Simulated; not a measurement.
# The cost of calculations on InBGeSiH4

InBGeSiH4 has 8 atoms, and is taken here as neutral and with spin multiplicity 1. A run at the r²SCAN-D4/def2-SVP level (110 basis functions) finished in 1.4 s, on 2 threads of an Intel Xeon 6975P-C (Granite Rapids).

Neighbour distances include: In–Ge 2.82 Å, In–Si 2.93 Å, Ge–Si 2.73 Å, B–Ge 2.45 Å. No bond of normal length joins InBGeSiH3 and H, which come within 2.03 Å. Single points, computed with an electronic-structure code. Each one ran with 2 threads of an Intel Xeon 6975P-C (Granite Rapids).
- r²SCAN-D4 (def2-SVP, 110 functions; no search from other starts; core potential): 1.4 s; energy −2583.45263 hartree, HOMO–LUMO gap 1.95 eV
- HF (STO-3G, 63 functions): 0.56 s; energy −8046.74013 hartree

No cost ratio is given, since the runs differ in settings.

The r²SCAN-D4/def2-SVP run was launched with `dft run input.yaml --threads 2 --pin off --max-ram 4350MiB --events-out events.jsonl --progress --plain --runs-dir runs`.

Times are wall-clock times, each measured once on a shared host, where other jobs can slow it. The times of the program are those of a development build of December 2026. Unless noted, its times include a search for a lower state from other starts. Results belong to these settings; their convergence is not shown here.
